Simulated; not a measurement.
# What PBE and r²SCAN cost for Cs2CuInI6

The system is a crystal of composition Cs2CuInI6. A run at the r²SCAN level (10 atoms, 4×4×4 k mesh) finished in 38 s, on 2 threads of an Arm Neoverse V1. Every run below took under a minute.

Cell: 10 atoms, space group Fm-3m, edges of 8.253 Å, angles of 60°, 39.75 Å³ per atom. Single points with forces, stress and bands on a path, run with an electronic-structure code. Settings: a 4×4×4 k mesh; no spin polarisation. Each run used 2 threads of an Arm Neoverse V1.
- PBE (plane waves to 420 eV with PAW): 16 s; no gap, pressure 0.7 GPa, largest force 0.185 eV/Å
- r²SCAN (plane waves to 500 eV with PAW): 38 s; no gap, pressure 0.0 GPa, largest force 0.002 eV/Å

No cost ratio is given, since the runs differ in settings.

The r²SCAN run was launched with `dft run input.yaml --threads 2 --pin off --max-ram 3686MiB --backend cpu --events-out ev --progress --plain --runs-dir out`.

Times are wall-clock times, each measured once on a host shared with other jobs, which makes it rough. The times of the program are those of a development build of December 2026. The results hold for the settings shown, and need not be converged.
